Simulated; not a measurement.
# Timings for C5H9Br: r²SCAN and B3LYP

C5H9Br (SMILES BrC1CCCC1) has 15 atoms, and is taken here as neutral and with spin multiplicity 3, which need not be its ground state. A run at the B3LYP-D3(BJ)-ATM/ANO-RCC-VTZP level (319 basis functions) finished in 32 s, on one NVIDIA H100 GPU and 2 threads of an AMD EPYC 7R13 (Zen 3).

Neighbour distances: C–Br 1.95 Å, C–C 1.52 to 1.55 Å, C–H 1.09 Å. Single point, run with an electronic-structure code. Settings: ANO-RCC-VTZP (319 functions); unrestricted. B3LYP-D3(BJ)-ATM took 32 s on one NVIDIA H100 GPU and 2 threads of an AMD EPYC 7R13 (Zen 3). Result: energy −2802.25902 hartree.

Another geometry was used too. Neighbour distances: C–Br 1.97 Å, C–C 1.52 to 1.54 Å, C–H 1.09 Å. Single point, run with an electronic-structure code. Settings: def2-SVP (147 functions); unrestricted; no search from other starts. r²SCAN-D4 took 9.0 s on 4 threads of an Arm Neoverse V1. Result: energy −2769.32144 hartree.

The B3LYP-D3(BJ)-ATM/ANO-RCC-VTZP run was launched with `dft run in.yaml --threads 2 --pin off --events-out ev --progress --plain --max-ram 32768MiB --backend cuda --devices 0, --max-vram 18GiB`.

Times are wall-clock times, each measured once on a shared host, where other jobs can slow it. Other jobs may have used the GPU too. The times of the program are those of a development build of December 2026. Unless noted, its times include a search for a lower state from other starts. The results hold for the settings shown, and need not be converged.
